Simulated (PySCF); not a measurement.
# How long does B3LYP take for C10H12CeN?

C10H12CeN has 24 atoms, and is taken here as neutral and with spin multiplicity 1. A run at the B3LYP level (247 basis functions) took 40 s in PySCF, on 4 threads of an Arm Neoverse V2, building on an earlier run. Every run below took under a minute.

Neighbour distances include: Ce–N 2.28 Å, Ce–C 2.82 to 2.84 Å, C–C 1.42 to 1.43 Å, N–H 1.03 Å. Single points with forces, computed with PySCF 2.14.0. Settings: Ce lcecp-1-SVP with ECP47, C def2-SVP, H def2-SVP, N def2-SVP (247 functions); density fitting; one f electron in the core, outside the multiplicity; started from an earlier run. Each one ran with 4 threads of an Arm Neoverse V2.

| Method | Energy (hartree) | HOMO–LUMO gap (eV) | Dipole (D) | Wall time |
| --- | --- | --- | --- | --- |
| BLYP | −474.78808 | 2.94 | 0.42 | 33 s |
| HF | −471.66732 | 9.60 | 0.17 | 19 s |
| B3LYP | −475.05466 | 4.46 | 0.29 | 40 s |
| CAM-B3LYP | −474.74661 | 7.07 | 0.23 | 52 s |

No ratio to BLYP is drawn for B3LYP or CAM-B3LYP, because of a start from an earlier run.

The B3LYP run was launched with `OMP_NUM_THREADS=4 python run.py`.

Each time is the wall time of a single run on a host shared with other jobs, which makes it rough. The results hold for the settings shown, and need not be converged.
